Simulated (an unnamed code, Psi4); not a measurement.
# How long does CCSD take for SiPH4F?

SiPH4F (SMILES FP[SiH3]) has 7 atoms, and is taken here as neutral and with spin multiplicity 3, which need not be its ground state. A run at the CCSD/def2-SVPD level (103 basis functions) took 2.8 min in Psi4, on 1 thread of an Intel Xeon 6975P-C (Granite Rapids).

Neighbour distances: Si–P 2.26 Å, P–F 1.64 Å, P–H 1.40 Å, Si–H 1.46 Å. Single points, run with Psi4 1.11. Settings: def2-SVPD (103 functions); unrestricted.

| Method | Energy (hartree) | Correlation energy (hartree) | Dipole (D) | Wall time | Hardware | Notes |
| --- | --- | --- | --- | --- | --- | --- |
| B3LYP | −732.72675 | – | 1.62 | 43 s | 1 thread, Intel Xeon Platinum 8375C (Ice Lake) | also forces |
| PBE0 | −732.33725 | – | 1.57 | 42 s | 1 thread, Intel Xeon Platinum 8375C (Ice Lake) | also forces |
| CCSD | −731.49717 | −0.46081 | – | 2.8 min | 1 thread, Intel Xeon 6975P-C (Granite Rapids) | 11 frozen orbitals |

No ratio to B3LYP is drawn for CCSD, since the runs differ in hardware and settings.

Neighbour distances: Si–P 2.26 Å, P–F 1.64 Å, P–H 1.40 Å, Si–H 1.46 Å. Single point, run with the unnamed code. Settings: def2-SVP (70 functions); unrestricted; no search from other starts. r²SCAN-D4 result: energy −732.56808 hartree.

The CCSD/def2-SVPD run was launched with `psi4 fh4psi.dat fh4psi.out -n 1`.

Each time is the wall time of a single run on a shared host, where other jobs can slow it. Results belong to these settings; their convergence is not shown here.
